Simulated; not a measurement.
# GaSi7O15 at 4 levels of theory: results, times and hardware

The system is a supercell of composition GaSi7O15. A run at the HSE06 level (23 atoms, 1×1×1 shifted k mesh) finished in 68 s, on 8 threads of an Intel Xeon at 2.5 GHz (Skylake/Cascade Lake), building on an earlier run.

Cell: 23 atoms, edges of 8.726, 8.726 and 7.186 Å, angles of 65.7°, 65.7° and 48.6°, 15.93 Å³ per atom. Single points with forces, computed with an electronic-structure code. Settings: a 1×1×1 shifted k mesh; spin-polarised; total moment held. Hardware for each run: 8 threads of an Intel Xeon at 2.5 GHz (Skylake/Cascade Lake).

| Method | Basis | Gap (eV) | Largest force (eV/Å) | Net moment (μB) | Wall time | Notes |
| --- | --- | --- | --- | --- | --- | --- |
| LDA | PAW (an earlier set), 420 eV | 0.80 | 0.482 | 1.00 | 11 s |  |
| PBE | PAW (an earlier set), 550 eV | 1.14 | 0.028 | 1.00 | 13 s |  |
| r²SCAN | PAW (an earlier set), 500 eV | 1.88 | 0.472 | 1.00 | 18 s |  |
| HSE06 | PAW (an earlier set), 420 eV | 2.56 | 0.698 | 1.00 | 68 s | started from an earlier run; also populations, field gradients and analysis of states |

No ratio to PBE is drawn for r²SCAN or HSE06, since the runs differ in settings. The gap is 1.76 eV wider with HSE06 than with LDA.

The HSE06 run was launched with `dft run input.yaml --threads 8 --pin off --max-ram 19783MiB --backend cpu --events-out ev --progress --plain --runs-dir out`.

Times are wall-clock times, each measured once on a shared host, where other jobs can slow it. The program was a development build of December 2026, and later builds may differ in speed. With spin, its times can include a search for a lower state. Gaps lie between the cell's highest filled and lowest empty level on the k mesh. The 1×1×1 mesh is coarse, and a denser one would cost more. The results hold for the settings shown, and need not be converged.
